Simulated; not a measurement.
SnGe28Si3 at 2 levels of theory: results, times and hardware

The system is a periodic cell of composition SnGe28Si3. A run at the r²SCAN level (32 atoms, 3×3×3 k mesh) needed 20 s, on 12 threads of an AMD EPYC 9R45 (Zen 5). Every run below took under five minutes.

Cell: 32 atoms, space group P1, edges of 9.800 Å, angles of 109.5°, 22.64 Å³ per atom. Single point with analysis of states, computed with an electronic-structure code. Settings: plane waves to 500 eV with PAW; a 3×3×3 k mesh; no spin polarisation. r²SCAN took 20 s on 12 threads of an AMD EPYC 9R45 (Zen 5). Result: gap 0.61 eV.

Starting cell: 32 atoms, space group P1, edges of 9.800 Å, angles of 109.5°, 22.64 Å³ per atom. Its atoms' positions may differ from those above. Relaxation of the atoms, computed with an electronic-structure code. Settings: plane waves to 420 eV with PAW; a 4×4×4 k mesh; no spin polarisation. PBEsol took 65 s on 12 threads of an AMD EPYC 9R45 (Zen 5). Result: gap 0.08 eV.

The r²SCAN run was launched with:
    dft run input.yaml --threads 12 --pin off --max-ram 24576MiB --backend cpu --events-out ev --progress --plain --runs-dir out

Times are wall-clock times, each measured once on a host shared with other jobs, which makes it rough. The times of the program are those of a development build of December 2026. Gaps are read on the k mesh, which can miss the band edges. Results belong to these settings; their convergence is not shown here.
